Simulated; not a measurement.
# How long does CCSD(T) take for SnN3H7?

SnN3H7 (SMILES [NH2][SnH]([NH2])[NH2]) has 11 atoms, and is taken here as neutral and with spin multiplicity 1. A run at the CCSD(T)/def2-TZVPP level (241 basis functions) finished in 1.9 min, on 4 threads of an Intel Xeon Platinum 8259CL (Cascade Lake).

Neighbour distances: Sn–N 2.02 Å, Sn–H 1.71 Å, N–H 1.01 Å. Single points, run with an electronic-structure code. Settings: core potential. Each run used 4 threads of an Intel Xeon Platinum 8259CL (Cascade Lake).

| Method | Basis | Energy (hartree) | Correlation energy (hartree) | HOMO–LUMO gap (eV) | Dipole (D) | Wall time | Notes |
| --- | --- | --- | --- | --- | --- | --- | --- |
| LDA | def2-TZVPP (241 functions) | −381.13619 | – | 4.80 | – | 1.2 s |  |
| revPBE-D4 | def2-TZVPP (241 functions) | −382.87339 | – | 4.87 | – | 1.8 s |  |
| B97M-V | def2-TZVPP (241 functions) | −382.83412 | – | 5.42 | – | 6.0 s |  |
| r²SCAN-D4 | def2-TZVPP (241 functions) | −382.84984 | – | 5.55 | 1.26 | 3.7 s | also forces |
| BHLYP-D4 | def2-TZVPP (241 functions) | −382.69658 | – | 9.28 | – | 2.7 s |  |
| HSE06-D4 | def2-TZVPP (241 functions) | −382.66667 | – | 6.42 | – | 2.8 s |  |
| PBE0-D4 | def2-TZVPP (241 functions) | −382.67763 | – | 7.19 | – | 2.5 s |  |
| B2PLYP | def2-TZVPP (241 functions) | −382.52037 | – | – | – | 4.9 s | 7 frozen orbitals |
| MP2 | def2-QZVPP (463 functions) | −382.12268 | −1.24847 | – | – | 18 s | 7 frozen orbitals |
| RPA@PBE | def2-TZVPP (241 functions) | −382.32562 | −1.51698 | – | – | 5.5 s | 7 frozen orbitals |
| CCSD(T) | def2-TZVPP (241 functions) | −381.90604 | −1.04296 | – | – | 1.9 min | 7 frozen orbitals |

On like hardware and at like settings, B2PLYP/def2-TZVPP took about 4.1 times as long as LDA/def2-TZVPP, RPA@PBE/def2-TZVPP about 4.6 times and CCSD(T)/def2-TZVPP about 97 times. No ratio to LDA/def2-TZVPP is drawn for r²SCAN-D4/def2-TZVPP or MP2/def2-QZVPP, since the runs differ in settings.

The CCSD(T)/def2-TZVPP run was launched with `dft run in.yaml --threads 4 --pin off --events-out ev --progress --plain --max-ram 10444MiB`.

Each time is the wall time of a single run on a shared host, where other jobs can slow it. The program was a development build of December 2026, and later builds may differ in speed. Unless noted, its times include a search for a lower state from other starts. Results belong to these settings; their convergence is not shown here.
